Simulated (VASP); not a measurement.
UO2: results and run times by method

The system is a crystal of composition UO2. A run at the r²SCAN0 level (3 atoms, 4×4×4 k mesh) finished in 50 min in VASP, with 4 MPI ranks on an Intel Xeon Platinum 8375C (Ice Lake).

Cell: 3 atoms, space group Fm-3m, edges of 3.867 Å, angles of 60°, 13.63 Å³ per atom. Single points, run with VASP 6.6.1.

Method   Basis               k mesh    Gap (eV)  Pressure (GPa)  Net moment (μB)  Wall time  Hardware                                                 Notes
PBE      PAW (O, U), 600 eV  10×10×10  none      −9.8            –                25 s       1 MPI rank, Intel Xeon Platinum 8488C (Sapphire Rapids)  no spin polarisation
r²SCAN   PAW (O, U), 800 eV  4×4×4     none      −12.5           –                64 s       1 MPI rank, AMD EPYC 7R13 (Zen 3)                        no spin polarisation
r²SCAN0  PAW (O, U), 800 eV  4×4×4     2.52      −2.5            2.00             50 min     4 MPI ranks, Intel Xeon Platinum 8375C (Ice Lake)        spin-polarised; also populations

No ratio to PBE is drawn for r²SCAN or r²SCAN0, since the runs differ in hardware and settings. The times of r²SCAN and r²SCAN0 include a first step with PBE, which took 15 s and 21 s. A busy host probably lengthened the run of r²SCAN.

Each step of the r²SCAN0 run was launched with:
    mpirun -np 4 vasp_std > vasp.out

Each time is the wall time of a single run on a host shared with other jobs, which makes it rough. Gaps are read on the k mesh, which can miss the band edges. The 4×4×4 mesh is coarse, and a denser one would cost more. Some runs may not have reached the lowest state. Results belong to these settings; their convergence is not shown here.
